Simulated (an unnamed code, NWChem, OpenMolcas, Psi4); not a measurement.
# How long does CCSD(T) take for CH5BN2?

CH5BN2 (SMILES NC1BN1) has 9 atoms, and is taken here as neutral and with spin multiplicity 3, which need not be its ground state. A run at the CCSD(T)/cc-pVDZ level (81 basis functions) finished in 65 s in the unnamed code, on 1 thread of an Arm Neoverse V2.

Neighbour distances include: C–N 1.43 to 1.47 Å, B–N 1.34 Å, B–C 1.56 Å, N–H 1.00 to 1.01 Å. Single points, run with the unnamed code. Settings: cc-pVDZ (81 functions); unrestricted. Hardware for each run: 1 thread of an Arm Neoverse V2.

| Method | Energy (hartree) | Correlation energy (hartree) | Wall time | Notes |
| --- | --- | --- | --- | --- |
| SVWN5 | −173.69036 | – | 6.9 s |  |
| revPBE | −175.19829 | – | 16 s |  |
| r²SCAN | −175.14328 | – | 25 s |  |
| HF | −174.15016 | – | 6.9 s |  |
| B3LYP | −175.24164 | – | 14 s |  |
| HSE06 | −175.02321 | – | 16 s |  |
| ωB97M-V | −175.15215 | – | 90 s |  |
| PBE-QIDH | −174.94915 | – | 13 s | 4 frozen orbitals |
| MP2 | −174.66298 | −0.51282 | 8.7 s | 4 frozen orbitals |
| RPA@PBE | −174.98592 | −0.90584 | 30 s | 4 frozen orbitals |
| CCSD(T) | −174.72825 | −0.57810 | 65 s | 4 frozen orbitals |

No ratio to SVWN5 is drawn for the higher levels, because of different settings or searches for a lower state. MP2 gives 89 % of the correlation energy of CCSD(T). The T1 diagnostic reaches 0.050, so coupled cluster is less dependable here than usual.

The geometry is the same as above. Single points, run with Psi4 1.11. Settings: cc-pVDZ (81 functions); unrestricted.

| Method | Energy (hartree) | Correlation energy (hartree) | Dipole (D) | Hardware | Notes |
| --- | --- | --- | --- | --- | --- |
| revPBE | −175.19829 | – | 3.92 | 1 thread, Intel Xeon Platinum 8375C (Ice Lake) |  |
| M06-L | −175.22220 | – | 4.03 | 1 thread, Intel Xeon Platinum 8375C (Ice Lake) |  |
| HF | −174.12566 | – | 4.00 | 1 thread, Intel Xeon Platinum 8124M (Skylake/Cascade Lake) |  |
| ωB97M-V | −175.15215 | – | 3.90 | 1 thread, Intel Xeon 6975P-C (Granite Rapids) |  |
| MP2 | −174.65980 | −0.53414 | – | 1 thread, Intel Xeon Platinum 8124M (Skylake/Cascade Lake) | 4 frozen orbitals |
| MP3 | −174.69127 | −0.56561 | – | 1 thread, Intel Xeon Platinum 8488C (Sapphire Rapids) | 4 frozen orbitals |

The geometry is the same as above. Single points, computed with OpenMolcas 26.06. Settings: cc-pVDZ (81 functions). Each one ran with 1 thread of an AMD EPYC 7R43 (Zen 3).

| Method | Energy (hartree) | Dipole (D) | Notes |
| --- | --- | --- | --- |
| PBE | −175.02062 | 3.89 | unrestricted |
| r²SCAN | −175.14328 | 4.09 | unrestricted |
| HF | −174.12566 | 4.00 | unrestricted |
| B3LYP | −175.24164 | 3.93 | unrestricted |
| CCSD(T) | −174.72611 | – | 4 frozen orbitals; restricted open-shell |

The geometry is the same as above. Single points, computed with NWChem 7.3.0. Settings: cc-pVDZ (81 functions); unrestricted.

| Method | Energy (hartree) | Correlation energy (hartree) | Dipole (D) | Hardware | Notes |
| --- | --- | --- | --- | --- | --- |
| HF | −174.12566 | – | – | 1 thread, Intel Xeon Platinum 8259CL (Cascade Lake) |  |
| B3LYP | −175.24164 | – | 3.93 | 1 thread, Intel Xeon Platinum 8259CL (Cascade Lake) |  |
| PBE0-DH | −175.25144 | – | – | 1 thread, Intel Xeon Platinum 8581C (Emerald Rapids) | 4 frozen orbitals |
| MP2 | −174.65980 | −0.53414 | – | 1 thread, Intel Xeon Platinum 8259CL (Cascade Lake) | 4 frozen orbitals |

No ratio to HF is drawn for B3LYP, PBE0-DH or MP2, since the runs differ in hardware or settings.

The CCSD(T) (unnamed code) run was launched with `dft run job.yaml --threads 1 --pin off --max-ram 3480MiB --events-out events.jsonl --progress --plain --runs-dir runs`.

Each time is the wall time of a single run on a shared host, where other jobs can slow it. The times of the unnamed code are those of a development build of December 2026. Unless noted, its times include a search for a lower state from other starts. Results belong to these settings; their convergence is not shown here.
